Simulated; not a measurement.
How long does full CI take for CH?

CH has 2 atoms, and is taken here with a charge of +1 and with spin multiplicity 5, which need not be its ground state. A run at the full CI/cc-pVTZ level (44 basis functions) finished in 2.4 s, on 1 thread of an Arm Neoverse V2.

Neighbour distances: C–H 1.09 Å. Single points, computed with an electronic-structure code.

Method          Basis                      Energy (hartree)  Correlation energy (hartree)  Wall time  Hardware                    Notes
PBE             cc-pVTZ (44 functions)     −37.71447         –                             0.52 s     1 thread, Arm Neoverse V2   unrestricted
B97M-V          cc-pVTZ (44 functions)     −37.76504         –                             0.84 s     1 thread, Arm Neoverse V2   unrestricted
r²SCAN          cc-pVTZ (44 functions)     −37.77091         –                             0.82 s     1 thread, Arm Neoverse V2   unrestricted; also forces
HF              cc-pVTZ (44 functions)     −37.66818         –                             0.15 s     1 thread, Arm Neoverse V2   unrestricted
B3LYP           cc-pVTZ (44 functions)     −37.75721         –                             0.45 s     1 thread, Arm Neoverse V2   unrestricted
r²SCANh         cc-pVTZ (44 functions)     −37.77013         –                             0.67 s     1 thread, Arm Neoverse V2   unrestricted
ωB97M-V         cc-pVTZ (44 functions)     −37.74422         –                             1.1 s      1 thread, Arm Neoverse V2   unrestricted; also forces
B2PLYP          cc-pVTZ (44 functions)     −37.73010         –                             0.42 s     1 thread, Arm Neoverse V2   1 frozen orbital; unrestricted
MP2             6-31++G** (25 functions)   −37.67743         −0.02265                      0.18 s     1 thread, Arm Neoverse V2   no frozen orbitals; unrestricted; also forces
RPA@PBE         cc-pVTZ (44 functions)     −37.76131         −0.09683                      0.49 s     1 thread, Arm Neoverse V2   1 frozen orbital; unrestricted
SC-NEVPT2(4,8)  def2-SVP (19 functions)    −37.64706         –                             0.30 s     1 thread, Arm Neoverse V2   frozen core; restricted open-shell
CCSD(T)         cc-pVTZ (44 functions)     −37.69973         −0.03155                      0.94 s     1 thread, Arm Neoverse V2   1 frozen orbital; unrestricted; also forces
CCSD(T)         def2-QZVPP (87 functions)  −37.70458         −0.03314                      0.66 s     4 threads, Arm Neoverse V1  1 frozen orbital; unrestricted
CCSDT(Q)        cc-pVTZ (44 functions)     −37.69979         −0.03161                      4.7 s      1 thread, Arm Neoverse V2   1 frozen orbital; unrestricted
full CI         cc-pVTZ (44 functions)     −37.69974         –                             2.4 s      1 thread, Arm Neoverse V2   1 frozen orbital; restricted open-shell

No ratio to PBE/cc-pVTZ is drawn for the higher levels, because of different hardware or settings or searches for a lower state.

The full CI/cc-pVTZ run was launched with:
    dft run in.yaml --threads 1 --pin off --events-out ev --progress --plain --max-ram 2393MiB

Each time is the wall time of a single run on a host shared with other jobs, which makes it rough. The times of the program are those of a development build of December 2026. Unless noted, its times include a search for a lower state from other starts. The results hold for the settings shown, and need not be converged.
